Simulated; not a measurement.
The cost of calculations on CH5Ge2N

CH5Ge2N has 9 atoms, and is taken here as neutral and with spin multiplicity 1. A run at the CCSD(T)/def2-SVP level (117 basis functions) took 33 s, on 2 threads of an Intel Xeon at 2.5 GHz (Skylake/Cascade Lake). Every run below took under a minute.

Neighbour distances include: Ge–Ge 2.85 Å, Ge–N 1.84 to 1.86 Å, Ge–C 1.95 to 2.05 Å, Ge–H 1.55 Å. Single points, run with an electronic-structure code. Each one ran with 2 threads of an Intel Xeon at 2.5 GHz (Skylake/Cascade Lake).

Method   Basis                       Energy (hartree)  Correlation energy (hartree)  HOMO–LUMO gap (eV)  Dipole (D)  Wall time  Notes
PBE0     def2-TZVPD (227 functions)  −4249.27793       –                             4.56                0.60        21 s       also forces
MP2      def2-TZVPP (228 functions)  −4246.87290       −0.87259                      –                   –           18 s       20 frozen orbitals
CCSD(T)  def2-SVP (117 functions)    −4246.15632       −0.79710                      –                   –           33 s       20 frozen orbitals

No ratio to PBE0/def2-TZVPD is drawn for MP2/def2-TZVPP or CCSD(T)/def2-SVP, since the runs differ in settings.

Another geometry was used too. Neighbour distances include: Ge–Ge 2.85 Å, Ge–N 1.82 to 1.84 Å, Ge–C 1.97 to 2.08 Å, Ge–H 1.52 Å. Single point, run with an electronic-structure code. Settings: def2-SVP (117 functions); no search from other starts. r²SCAN-D4 took 4.5 s on 2 threads of an Intel Xeon at 2.5 GHz (Skylake/Cascade Lake). Result: energy −4249.21329 hartree, HOMO–LUMO gap 3.15 eV.

The CCSD(T)/def2-SVP run was launched with:
    dft run input.yaml --threads 2 --pin off --max-ram 4350MiB --events-out events.jsonl --progress --plain --runs-dir runs

Each time is the wall time of a single run on a shared host, where other jobs can slow it. The program was a development build of December 2026, and later builds may differ in speed. Unless noted, its times include a search for a lower state from other starts. The results hold for the settings shown, and need not be converged.
